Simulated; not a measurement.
# Timings for C3H11BSi: PBE, CCSD(T) and more

C3H11BSi (SMILES BC[SiH2]CC) has 16 atoms, and is taken here as neutral and with spin multiplicity 1. A run at the CCSD(T)/def2-TZVPP level (320 basis functions) took 21 min, on 4 threads of an Arm Neoverse V1.

Neighbour distances include: Si–C 1.88 to 1.90 Å, C–C 1.53 Å, B–C 1.53 Å, Si–H 1.49 Å. Single points, computed with an electronic-structure code. Each one ran with 4 threads of an Arm Neoverse V1.

| Method | Basis | Energy (hartree) | Correlation energy (hartree) | HOMO–LUMO gap (eV) | Dipole (D) | Wall time | Notes |
| --- | --- | --- | --- | --- | --- | --- | --- |
| PBE-D4 | def2-TZVPP (320 functions) | −434.96621 | – | 4.98 | 1.05 | 4.3 s | also forces |
| r²SCAN-D4 | def2-TZVPP (320 functions) | −435.21433 | – | 5.60 | 0.99 | 7.5 s | also forces |
| PBE0-D4 | def2-TZVPP (320 functions) | −435.03226 | – | 7.21 | – | 4.9 s |  |
| ωB97M-V | def2-TZVPP (320 functions) | −435.21557 | – | 11.32 | 0.92 | 19 s | also forces |
| ωB97X-V | def2-TZVPP (320 functions) | −435.25443 | – | 11.72 | – | 13 s |  |
| B2PLYP | def2-TZVPP (320 functions) | −435.06489 | – | – | – | 9.0 s | 9 frozen orbitals |
| MP2 | def2-QZVPP (628 functions) | −434.51435 | −0.81230 | – | – | 49 s | 9 frozen orbitals |
| CCSD(T) | def2-TZVPP (320 functions) | −434.54978 | −0.86382 | – | – | 21 min | 9 frozen orbitals |

At the same numerical settings on the same kind of machine, r²SCAN-D4/def2-TZVPP took about 1.8 times as long as PBE-D4/def2-TZVPP, and ωB97M-V/def2-TZVPP about 4.3 times. No ratio to PBE-D4/def2-TZVPP is drawn for the other higher levels, since the runs differ in settings.

The CCSD(T)/def2-TZVPP run was launched with `dft run in.yaml --threads 4 --pin off --events-out ev --progress --plain --max-ram 10444MiB`.

Each time is the wall time of a single run on a shared host, where other jobs can slow it. The program was a development build of December 2026, and later builds may differ in speed. Unless noted, its times include a search for a lower state from other starts. The results hold for the settings shown, and need not be converged.
